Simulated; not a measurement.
# The cost of calculations on GaBNH7O

GaBNH7O (SMILES OB[NH2+][GaH3-]) has 11 atoms, and is taken here as neutral and with spin multiplicity 1. A run at the CCSD(T)/def2-SVP level (109 basis functions) finished in 12 s, on 2 threads of an Intel Xeon at 2.7 GHz. Every run below took under a minute.

Neighbour distances include: Ga–N 2.27 Å, B–O 1.36 Å, B–N 1.45 Å, Ga–H 1.59 Å. Single points, computed with an electronic-structure code. Each one ran with 2 threads of an Intel Xeon at 2.7 GHz.
- MP2 (def2-TZVPP, 239 functions; 12 frozen orbitals): 6.3 s; energy −2082.28537 hartree, correlation energy −0.81408 hartree
- CCSD(T) (def2-SVP, 109 functions; 12 frozen orbitals): 12 s; energy −2081.76918 hartree, correlation energy −0.73271 hartree

No cost ratio is given, since the runs differ in settings.

Another geometry was used too. Neighbour distances include: Ga–N 2.17 Å, B–O 1.31 Å, B–N 1.48 Å, Ga–H 1.54 to 1.57 Å. Single point, computed with an electronic-structure code. Settings: def2-SVP (109 functions); no search from other starts. r²SCAN-D4 took 1.5 s on 2 threads of an Intel Xeon at 2.7 GHz. Result: energy −2083.50063 hartree.

The CCSD(T)/def2-SVP run was launched with `dft run input.yaml --threads 2 --pin off --max-ram 4350MiB --events-out events.jsonl --progress --plain --runs-dir runs`.

Each time is the wall time of a single run on a shared host, where other jobs can slow it. The times of the program are those of a development build of December 2026. Unless noted, its times include a search for a lower state from other starts. The results hold for the settings shown, and need not be converged.
